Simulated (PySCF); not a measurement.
# What X3LYP and PBE0 cost for C6H10OSi

C6H10OSi (SMILES C=CC=CC(=C)O[SiH3]) has 18 atoms, and is taken here as neutral and with spin multiplicity 1. A TDDFT calculation at the PBE0/def2-SVPD level (247 basis functions) took 60 s in PySCF, on 1 thread of an Intel Xeon Platinum 8488C (Sapphire Rapids). Every run below took under five minutes.

Neighbour distances include: Si–O 1.62 Å, C–O 1.35 Å, C–C 1.33 to 1.45 Å, Si–H 1.46 Å. TDDFT calculations with polarisability, run with PySCF 2.14.0 (with in-house routines). Settings: density fitting. Each run used 1 thread of an Intel Xeon Platinum 8488C (Sapphire Rapids).
- PBE0 (def2-SVPD, 247 functions; 6 singlets and 2 triplets; also fields on a grid): 60 s; lowest singlet excitation 4.72 eV, HOMO–LUMO gap 4.84 eV
- X3LYP (IGLO-II, 249 functions; 6 singlets and 5 triplets): 61 s; lowest singlet excitation 4.71 eV, HOMO–LUMO gap 4.60 eV

No cost ratio is given, since the runs differ in settings.

Times are wall-clock times, each measured once on a host shared with other jobs, which makes it rough. The results hold for the settings shown, and need not be converged.
